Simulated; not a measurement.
# What PBE and PBE0 cost for B7P7

B7P7 has 14 atoms, and is taken here with a charge of +1 and with spin multiplicity 2. A run at the PBE0-D4/def2-TZVP level (476 basis functions) finished in 6.5 s, on one NVIDIA H100 GPU and 2 threads of an AMD EPYC 7R13 (Zen 3). Every run below took under a minute.

Neighbour distances: P–P 2.24 to 2.29 Å, B–P 1.79 to 2.11 Å, B–B 1.70 to 1.94 Å. Single points, computed with an electronic-structure code. Settings: def2-TZVP (476 functions); unrestricted; no search from other starts; density fitting. Each run used one NVIDIA H100 GPU and 2 threads of an AMD EPYC 7R13 (Zen 3).

| Method | Energy (hartree) | Wall time | Notes |
| --- | --- | --- | --- |
| PBE-D4 | −2562.03648 | 5.5 s | started from an earlier run |
| LC-ωPBE | −2562.31177 | 15 s | started from an earlier run |
| PBE0-D4 | −2562.22620 | 6.5 s |  |

No ratio to PBE-D4 is drawn for LC-ωPBE or PBE0-D4, because of different settings or a start from an earlier run.

The PBE0-D4 run was launched with `dft run in.yaml --threads 2 --pin off --events-out ev --progress --plain --max-ram 22528MiB --backend cuda --devices 0, --max-vram 18GiB`.

Each time is the wall time of a single run on a shared host, where other jobs can slow it. Other jobs may have used the GPU too. The times of the program are those of a development build of December 2026. The results hold for the settings shown, and need not be converged.
